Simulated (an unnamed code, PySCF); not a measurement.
# The cost of calculations on C5H7F3O

C5H7F3O (SMILES COC1(C(F)(F)F)CC1) has 16 atoms, and is taken here as neutral and with spin multiplicity 1. A run at the CCSD(T)/def2-SVP level (161 basis functions) needed 3.8 min in the unnamed code, on 2 threads of an Intel Xeon at 2.5 GHz (Skylake/Cascade Lake).

Neighbour distances: C–F 1.34 to 1.35 Å, C–O 1.39 to 1.42 Å, C–C 1.50 to 1.52 Å, C–H 1.09 to 1.11 Å. Single points, run with the unnamed code. Each one ran with 2 threads of an Intel Xeon at 2.5 GHz (Skylake/Cascade Lake).

| Method | Basis | Energy (hartree) | Correlation energy (hartree) | Wall time | Notes |
| --- | --- | --- | --- | --- | --- |
| MP2 | def2-TZVPP (377 functions) | −568.60051 | −1.80596 | 48 s | 9 frozen orbitals |
| CCSD(T) | def2-SVP (161 functions) | −567.62731 | −1.50842 | 3.8 min | 9 frozen orbitals |

No ratio is drawn from the two times, since the runs differ in settings.

Another geometry was used too. Neighbour distances: C–F 1.33 to 1.34 Å, C–O 1.38 to 1.41 Å, C–C 1.49 to 1.51 Å, C–H 1.09 to 1.10 Å. NMR calculation, computed with PySCF 2.14.0 (with in-house routines). Settings: pcSseg-1 (188 functions); density fitting; ωB97X-D. Result: mean C shielding 129.8 ppm, mean H shielding 29.42 ppm, HOMO–LUMO gap 13.33 eV.

Another geometry was used too. Neighbour distances: C–F 1.34 to 1.35 Å, C–O 1.38 to 1.42 Å, C–C 1.50 to 1.52 Å, C–H 1.08 to 1.09 Å. Single point, run with the unnamed code. Settings: def2-SVP (161 functions); no search from other starts. r²SCAN-D4 took 6.3 s on 2 threads of an Intel Xeon at 2.5 GHz (Skylake/Cascade Lake). Result: energy −568.76024 hartree, HOMO–LUMO gap 8.13 eV.

The CCSD(T)/def2-SVP run was launched with `dft run input.yaml --threads 2 --pin off --max-ram 5220MiB --events-out events.jsonl --progress --plain --runs-dir runs`.

Each time is the wall time of a single run on a shared host, where other jobs can slow it. The times of the unnamed code are those of a development build of December 2026. Unless noted, its times include a search for a lower state from other starts. Results belong to these settings; their convergence is not shown here.
